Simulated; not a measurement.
# What r²SCAN and CCSD(T) cost for C2H8InSi

C2H8InSi (SMILES CC[SiH2][InH+]) has 12 atoms, and is taken here with a charge of +1 and with spin multiplicity 1. A run at the CCSD(T)/def2-SVP level (112 basis functions) finished in 6.0 s, on 2 threads of an Intel Xeon 6975P-C (Granite Rapids). Every run below took under ten seconds.

Neighbour distances include: In–Si 2.61 Å, Si–C 1.87 Å, C–C 1.53 Å, In–H 1.71 Å. Single points, run with an electronic-structure code. Settings: core potential. Each run used 2 threads of an Intel Xeon 6975P-C (Granite Rapids).

| Method | Basis | Energy (hartree) | Correlation energy (hartree) | Wall time | Notes |
| --- | --- | --- | --- | --- | --- |
| MP2 | def2-TZVPP (266 functions) | −559.08962 | −0.74181 | 4.5 s | 11 frozen orbitals |
| CCSD(T) | def2-SVP (112 functions) | −558.68713 | −0.53424 | 6.0 s | 11 frozen orbitals |

No ratio is drawn from the two times, since the runs differ in settings.

Another geometry was used too. Neighbour distances include: In–Si 2.80 Å, Si–C 1.91 Å, C–C 1.53 Å, In–H 1.89 Å. Single point, run with an electronic-structure code. Settings: def2-SVP (112 functions); no search from other starts; core potential. r²SCAN-D4 took 1.2 s on 2 threads of an Intel Xeon 6975P-C (Granite Rapids). Result: energy −560.22032 hartree, HOMO–LUMO gap 4.23 eV.

The CCSD(T)/def2-SVP run was launched with `dft run input.yaml --threads 2 --pin off --max-ram 4350MiB --events-out events.jsonl --progress --plain --runs-dir runs`.

Each time is the wall time of a single run on a shared host, where other jobs can slow it. The program was a development build of December 2026, and later builds may differ in speed. Unless noted, its times include a search for a lower state from other starts. The results hold for the settings shown, and need not be converged.
